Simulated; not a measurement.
# C2H4FNO2Si: results and run times by method

C2H4FNO2Si has 11 atoms, and is taken here with a charge of −1 and with spin multiplicity 2. A run at the LC-ωPBE/cc-pVTZ-DK level (270 basis functions) took 24 s, on 2 threads of an AMD EPYC 7R13 (Zen 3). Every run below took under a minute.

Neighbour distances include: Si–F 1.59 Å, Si–O 1.61 Å, Si–N 1.70 Å, C–O 1.16 to 1.41 Å. Single point with forces, run with an electronic-structure code. Settings: ANO-RCC-VTZP (270 functions); unrestricted. BLYP-D3(BJ) took 29 s on 2 threads of an AMD EPYC 7R13 (Zen 3). Result: energy −674.29214 hartree.

Another geometry was used too. Neighbour distances include: Si–F 1.99 Å, Si–O 2.01 Å, Si–N 2.13 Å, C–O 1.45 to 1.77 Å. No bond of normal length joins its 5 pieces, which come within 1.36 Å. The geometry need not be a minimum. Single point with forces, computed with an electronic-structure code. Settings: cc-pVTZ-DK (270 functions); unrestricted; density fitting. LC-ωPBE took 24 s on 2 threads of an AMD EPYC 7R13 (Zen 3). Result: energy −673.53853 hartree.

The LC-ωPBE/cc-pVTZ-DK run was launched with `dft run in.yaml --threads 2 --pin off --events-out ev --progress --plain --max-ram 32768MiB --backend cpu`.

Times are wall-clock times, each measured once on a host shared with other jobs, which makes it rough. The times of the program are those of a development build of December 2026. Unless noted, its times include a search for a lower state from other starts. The results hold for the settings shown, and need not be converged.
